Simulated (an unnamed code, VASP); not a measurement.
# The cost of calculations on BBr3

The system is a crystal of composition BBr3. A relaxation of cell and atoms at the r²SCAN+rVV10 level (4 atoms, 6×6×6 k mesh) took 42 s in the unnamed code, on 2 threads of an AMD EPYC (Zen 3).

Starting cell: 4 atoms, space group Pm-3m, edges of 4.652 Å, angles of 90°, 25.17 Å³ per atom. Relaxation of cell and atoms, computed with the unnamed code. Further output: fields on a grid. Settings: plane waves to 500 eV with PAW; a 6×6×6 k mesh; no spin polarisation. r²SCAN+rVV10 took 42 s on 2 threads of an AMD EPYC (Zen 3). Result: relaxed volume 25.84 Å³/atom, no gap.

Another cell: 4 atoms, space group Pm-3m, edges of 4.776 Å, angles of 90°, 27.24 Å³ per atom. Single point, computed with VASP 6.6.1. Settings: plane waves to 500 eV with PAW (B, Br); a 3×3×3 k mesh; no spin polarisation; PBE, with 1 MPI rank on an AMD EPYC 7R13 (Zen 3). Result: no gap, pressure −0.3 GPa.

A busy host probably lengthened the run of PBE.

The r²SCAN+rVV10 run was launched with `dft run input.yaml --threads 2 --pin off --max-ram 2211MiB --backend cpu --events-out ev --progress --plain --runs-dir out`.

Each time is the wall time of a single run on a shared host, where other jobs can slow it. The times of the unnamed code are those of a development build of December 2026. The results hold for the settings shown, and need not be converged.
